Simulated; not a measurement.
# The cost of calculations on C3H6BFSi

C3H6BFSi (SMILES CC#CB[SiH2]F) has 12 atoms, and is taken here as neutral and with spin multiplicity 1. A run at the r²SCAN-D4/def2-SVP level (118 basis functions) took 2.2 s, on 2 threads of an Intel Xeon at 2.7 GHz. Every run below took under ten seconds.

Neighbour distances include: Si–F 1.63 Å, B–Si 1.96 Å, C–C 1.21 to 1.44 Å, B–C 1.49 Å. Single points, run with an electronic-structure code. Each run used 2 threads of an Intel Xeon at 2.7 GHz.

| Method | Basis | Energy (hartree) | Wall time | Notes |
| --- | --- | --- | --- | --- |
| r²SCAN-D4 | def2-SVP (118 functions) | −531.65268 | 2.2 s | no search from other starts |
| HF | STO-3G (40 functions) | −523.66272 | 0.39 s |  |

No ratio is drawn from the two times, since the runs differ in settings.

The r²SCAN-D4/def2-SVP run was launched with `dft run input.yaml --threads 2 --pin off --max-ram 4350MiB --events-out events.jsonl --progress --plain --runs-dir runs`.

Times are wall-clock times, each measured once on a shared host, where other jobs can slow it. The program was a development build of December 2026, and later builds may differ in speed. Unless noted, its times include a search for a lower state from other starts. Results belong to these settings; their convergence is not shown here.
